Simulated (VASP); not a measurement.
Timings for TaWSeS3: PBEsol and HSE06

The system is an interface cell of composition TaWSeS3. A run at the HSE06 level (6 atoms, 6×6×1 k mesh) took 55 min in VASP, with 1 MPI rank on an Intel Xeon.

Cell: 6 atoms, edges of 3.238, 3.238 and 24.520 Å, angles of 90°, 90° and 120°. Single points with forces and stress, run with VASP 6.6.1. Settings: plane waves to 400 eV with PAW (S, Se, Ta_pv, W_sv); no spin polarisation. Each one ran with 1 MPI rank on an Intel Xeon.

Method  k mesh   Gap (eV)  Largest force (eV/Å)  Wall time
PBEsol  12×12×1  none      0.114                 3.3 min
HSE06   6×6×1    none      0.242                 55 min

No ratio is drawn from the two times, since the runs differ in settings. The time of HSE06 includes a first step with PBE, which took 1.9 min.

Each step of the HSE06 run was launched with:
    mpirun -np 1 vasp_std > vasp.out

Each time is the wall time of a single run on a shared host, where other jobs can slow it. The results hold for the settings shown, and need not be converged.
